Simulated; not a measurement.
# The cost of calculations on Ta3Re

The system is a crystal of composition Ta3Re. A relaxation of cell and atoms at the r²SCAN level (4 atoms, 12×12×12 k mesh) finished in 70 s, on 1 thread of a virtual AMD Turin (Zen 5). Every run below took under five minutes.

Starting cell: 4 atoms, space group Fm-3m, edges of 4.579 Å, angles of 60°, 16.97 Å³ per atom. Relaxations of cell and atoms, computed with an electronic-structure code. Settings: a 12×12×12 k mesh; no spin polarisation.

| Method | Basis | Relaxed volume (Å³/atom) | Gap (eV) | Wall time | Hardware | Notes |
| --- | --- | --- | --- | --- | --- | --- |
| PBE | PAW, 420 eV | 17.15 | none | 51 s | 1 thread, Intel Xeon Platinum 8375C (Ice Lake) | also fields on a grid |
| r²SCAN | PAW, 500 eV | 16.90 | none | 70 s | 1 thread, virtual AMD Turin (Zen 5) |  |

No ratio is drawn from the two times, since the runs differ in hardware and settings.

The r²SCAN run was launched with `dft run input.yaml --threads 1 --pin off --max-ram 3072MiB --backend cpu --events-out ev --progress --plain --runs-dir out`.

Each time is the wall time of a single run on a shared host, where other jobs can slow it. The program was a development build of December 2026, and later builds may differ in speed. The results hold for the settings shown, and need not be converged.
